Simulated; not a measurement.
Tl3H3: results and run times by method

Tl3H3 has 6 atoms, and is taken here as neutral and with spin multiplicity 1. A run at the CCSD(T)/def2-TZVPP level (192 basis functions) finished in 2.8 min, on 4 threads of an Arm Neoverse N1, building on an earlier run. Every run below took under five minutes.

Neighbour distances: Tl–Tl 3.12 to 3.23 Å, Tl–H 1.98 to 2.18 Å. Single points, run with an electronic-structure code. Settings: no search from other starts; core potential; started from an earlier run. Each run used 4 threads of an Arm Neoverse N1.

Method     Basis                       Energy (hartree)  Correlation energy (hartree)  HOMO–LUMO gap (eV)  Dipole (D)  Wall time  Notes
PBE-D4     def2-TZVP (168 functions)   −519.46671        –                             2.00                2.96        3.2 s      also forces
r²SCAN-D4  def2-TZVP (168 functions)   −519.59381        –                             2.38                –           6.0 s
HF         def2-TZVP (168 functions)   −516.25167        –                             7.13                –           2.2 s
BHLYP-D4   def2-TZVP (168 functions)   −518.97811        –                             4.58                –           4.3 s
PBE0-D4    def2-TZVP (168 functions)   −519.34983        –                             3.36                –           4.3 s
CCSD(T)    def2-TZVPP (192 functions)  −517.37642        −1.12418                      –                   –           2.8 min    12 frozen orbitals

No ratio to PBE-D4/def2-TZVP is drawn for the higher levels, since the runs differ in settings.

The CCSD(T)/def2-TZVPP run was launched with:
    dft run in.yaml --threads 4 --pin off --events-out ev --progress --plain --max-ram 3916MiB

Each time is the wall time of a single run on a shared host, where other jobs can slow it. The program was a development build of December 2026, and later builds may differ in speed. The results hold for the settings shown, and need not be converged.
